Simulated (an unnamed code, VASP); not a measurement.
# TaPt2As3: results and run times by method

The system is a crystal of composition TaPt2As3. A relaxation of cell and atoms at the r²SCAN+rVV10 level (6 atoms, 6×6×6 k mesh) finished in 53 s in the unnamed code, on 2 threads of an Intel Xeon 6975P-C (Granite Rapids).

Starting cell: 6 atoms, space group P6/mmm, edges of 5.114, 5.114 and 4.728 Å, angles of 90°, 90° and 120°, 17.85 Å³ per atom. Relaxation of cell and atoms, computed with the unnamed code. Settings: plane waves to 500 eV with PAW; a 6×6×6 k mesh; no spin polarisation. r²SCAN+rVV10 took 53 s on 2 threads of an Intel Xeon 6975P-C (Granite Rapids). Result: relaxed volume 18.10 Å³/atom, no gap.

The cell is the same as at the start above. Single point with forces, stress and fields on a grid, run with VASP 6.6.1. Settings: plane waves to 500 eV with PAW (As, Pt, Ta_pv); a 6×6×4 k mesh; no spin polarisation; PBEsol. Result: no gap, pressure 0.3 GPa.

The r²SCAN+rVV10 run was launched with `dft run input.yaml --threads 2 --pin off --max-ram 2211MiB --backend cpu --events-out ev --progress --plain --runs-dir out`.

Times are wall-clock times, each measured once on a shared host, where other jobs can slow it. The times of the unnamed code are those of a development build of December 2026. The results hold for the settings shown, and need not be converged.
